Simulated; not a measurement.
# What PBE and CCSD(T) cost for C2H7ClSSi

C2H7ClSSi (SMILES C[SiH](S)CCl) has 12 atoms, and is taken here as neutral and with spin multiplicity 1. A run at the CCSD(T)/def2-TZVPP level (286 basis functions) took 3.4 min, on 4 threads of an Arm Neoverse V2. Every run below took under five minutes.

Neighbour distances include: Si–S 2.13 Å, C–Cl 1.79 Å, Si–C 1.86 to 1.89 Å, S–H 1.34 Å. Single points, run with an electronic-structure code. Each run used 4 threads of an Arm Neoverse V2.

| Method | Basis | Energy (hartree) | Correlation energy (hartree) | HOMO–LUMO gap (eV) | Dipole (D) | Wall time | Notes |
| --- | --- | --- | --- | --- | --- | --- | --- |
| PBE-D4 | def2-TZVPP (286 functions) | −1227.81160 | – | 5.28 | 2.16 | 2.9 s | also forces |
| r²SCAN-D4 | def2-TZVPP (286 functions) | −1228.29641 | – | 5.89 | 2.26 | 6.0 s | also forces |
| B3LYP-D4 | def2-TZVPP (286 functions) | −1228.50351 | – | 7.01 | 2.21 | 6.0 s | also forces |
| PBE0-D4 | def2-TZVPP (286 functions) | −1227.92615 | – | 7.51 | – | 3.8 s |  |
| ωB97X-V | def2-TZVPP (286 functions) | −1228.23301 | – | 11.97 | – | 9.5 s |  |
| B2PLYP | def2-TZVPP (286 functions) | −1227.96920 | – | – | – | 7.0 s | 17 frozen orbitals |
| MP2 | def2-QZVPP (534 functions) | −1226.83926 | −0.91186 | – | – | 25 s | 17 frozen orbitals |
| CCSD(T) | def2-TZVPP (286 functions) | −1226.84233 | −0.95166 | – | – | 3.4 min | 17 frozen orbitals |

At the same numerical settings on the same kind of machine, r²SCAN-D4/def2-TZVPP took about 2.1 times as long as PBE-D4/def2-TZVPP, and B3LYP-D4/def2-TZVPP about 2.1 times. No ratio to PBE-D4/def2-TZVPP is drawn for the other higher levels, since the runs differ in settings.

The CCSD(T)/def2-TZVPP run was launched with `dft run in.yaml --threads 4 --pin off --events-out ev --progress --plain --max-ram 10444MiB`.

Each time is the wall time of a single run on a host shared with other jobs, which makes it rough. The program was a development build of December 2026, and later builds may differ in speed. Unless noted, its times include a search for a lower state from other starts. The results hold for the settings shown, and need not be converged.
